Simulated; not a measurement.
# How long does r²SCAN take for Ta2WMo?

The system is a crystal of composition Ta2WMo. A relaxation of cell and atoms at the r²SCAN level (4 atoms, 12×12×12 k mesh) took 87 s, on 1 thread of an Arm Neoverse V1. Every run below took under five minutes.

Starting cell: 4 atoms, space group Fm-3m, edges of 4.561 Å, angles of 60°, 16.77 Å³ per atom. Relaxations of cell and atoms, computed with an electronic-structure code. Settings: a 12×12×12 k mesh; no spin polarisation. Each one ran with 1 thread of an Arm Neoverse V1.
- PBE (plane waves to 420 eV with PAW): 50 s; relaxed volume 16.94 Å³/atom, no gap
- r²SCAN (plane waves to 500 eV with PAW): 87 s; relaxed volume 16.71 Å³/atom, no gap

No cost ratio is given, since the runs differ in settings.

The r²SCAN run was launched with `dft run input.yaml --threads 1 --pin off --max-ram 2560MiB --backend cpu --events-out ev --progress --plain --runs-dir out`.

Times are wall-clock times, each measured once on a host shared with other jobs, which makes it rough. The times of the program are those of a development build of December 2026. Results belong to these settings; their convergence is not shown here.
